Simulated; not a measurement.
# C5H10Si2 at 2 levels of theory: results, times and hardware

C5H10Si2 (SMILES CC1=CC=C([SiH3])[SiH2]1) has 17 atoms, and is taken here as neutral and with spin multiplicity 1. A run at the r²SCAN-D4/def2-SVP level (156 basis functions) needed 6.3 s, on 2 threads of an Intel Xeon at 2.5 GHz (Skylake/Cascade Lake). Every run below took under ten seconds.

Neighbour distances: Si–C 1.87 to 1.89 Å, C–C 1.34 to 1.49 Å, Si–H 1.46 to 1.47 Å, C–H 1.08 to 1.09 Å. Single points, run with an electronic-structure code. Each run used 2 threads of an Intel Xeon at 2.5 GHz (Skylake/Cascade Lake).
- r²SCAN-D4 (def2-SVP, 156 functions; no search from other starts): 6.3 s; energy −774.99851 hartree, HOMO–LUMO gap 3.36 eV
- HF (STO-3G, 53 functions): 1.0 s; energy −764.03007 hartree

No ratio is drawn from the two times, since the runs differ in settings.

The r²SCAN-D4/def2-SVP run was launched with `dft run input.yaml --threads 2 --pin off --max-ram 5220MiB --events-out events.jsonl --progress --plain --runs-dir runs`.

Times are wall-clock times, each measured once on a shared host, where other jobs can slow it. The program was a development build of December 2026, and later builds may differ in speed. Unless noted, its times include a search for a lower state from other starts. Results belong to these settings; their convergence is not shown here.
